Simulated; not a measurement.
# The cost of calculations on MnC6

The system is a crystal of composition MnC6. A run at the r²SCAN level (14 atoms, 12×12×4 k mesh) finished in 3.5 min, on 1 thread of an Intel Xeon Platinum 8375C (Ice Lake). Every run below took under five minutes.

Cell: 14 atoms, space group P6/mmm, edges of 4.348, 4.348 and 7.906 Å, angles of 90°, 90° and 120°, 9.24 Å³ per atom. Single points with forces, stress and populations, run with an electronic-structure code. Settings: spin-polarised. Each run used 1 thread of an Intel Xeon Platinum 8375C (Ice Lake).
- PBE (plane waves to 420 eV with PAW; 6×6×4 mesh): 30 s; no gap, pressure 0.0 GPa, largest force 0.005 eV/Å, net moment 6.05 μB
- r²SCAN (plane waves to 500 eV with PAW; 12×12×4 mesh): 3.5 min; no gap, pressure −2.1 GPa, largest force 0.087 eV/Å, net moment 6.24 μB

No ratio is drawn from the two times, since the runs differ in settings.

The r²SCAN run was launched with `dft run input.yaml --threads 1 --pin off --max-ram 2560MiB --backend cpu --events-out ev --progress --plain --runs-dir out`.

Each time is the wall time of a single run on a host shared with other jobs, which makes it rough. The program was a development build of December 2026, and later builds may differ in speed. With spin, its times can include a search for a lower state. Some runs may not have reached the lowest state. The results hold for the settings shown, and need not be converged.
